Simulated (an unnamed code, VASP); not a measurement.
# How long does HSE06 take for In7Ga5Sb5As7?

The system is an interface cell of composition In7Ga5Sb5As7. A run at the HSE06 level (24 atoms, 4×4×1 k mesh) took 82 s in the unnamed code, on one NVIDIA H100 GPU and 4 threads of an AMD EPYC 7R13 (Zen 3).

Cell: 24 atoms, edges of 4.304, 4.304 and 36.623 Å, angles of 90°. Single points with forces, populations, fields on a grid and analysis of states, run with the unnamed code. Settings: a 4×4×1 k mesh; no spin polarisation. Each one ran with one NVIDIA H100 GPU and 4 threads of an AMD EPYC 7R13 (Zen 3).

| Method | Basis | Gap (eV) | Largest force (eV/Å) | Wall time |
| --- | --- | --- | --- | --- |
| r²SCAN | PAW, 500 eV | 0.01 | 0.032 | 14 s |
| HSE06 | PAW, 420 eV | 0.27 | 0.083 | 82 s |

No ratio is drawn from the two times, since the runs differ in settings.

The cell is the same as above. Single points with forces and stress, run with VASP 6.6.1. Settings: no spin polarisation.

| Method | Basis | k mesh | Gap (eV) | Largest force (eV/Å) | Hardware |
| --- | --- | --- | --- | --- | --- |
| PBEsol | PAW (As, Ga_d, In_d, Sb), 400 eV | 6×6×1 | 0.08 | 0.013 | 1 MPI rank, Intel Xeon |
| r²SCAN | PAW (As, Ga_d, In_d, Sb), 440 eV | 4×4×1 | 0.02 | 0.037 | 1 MPI rank, AMD EPYC (Zen 5) |

The HSE06 run was launched with `dft run in.yaml --threads 4 --pin off --max-ram 61750MiB --runs-dir r --events-out ev --progress --plain --backend cuda --devices 0, --max-vram 37GiB`.

Times are wall-clock times, each measured once on a host shared with other jobs, which makes it rough. Other jobs may have used the GPU too. The unnamed code was a development build of December 2026, and later builds may differ in speed. Gaps lie between the cell's highest filled and lowest empty level on the k mesh. The results hold for the settings shown, and need not be converged.
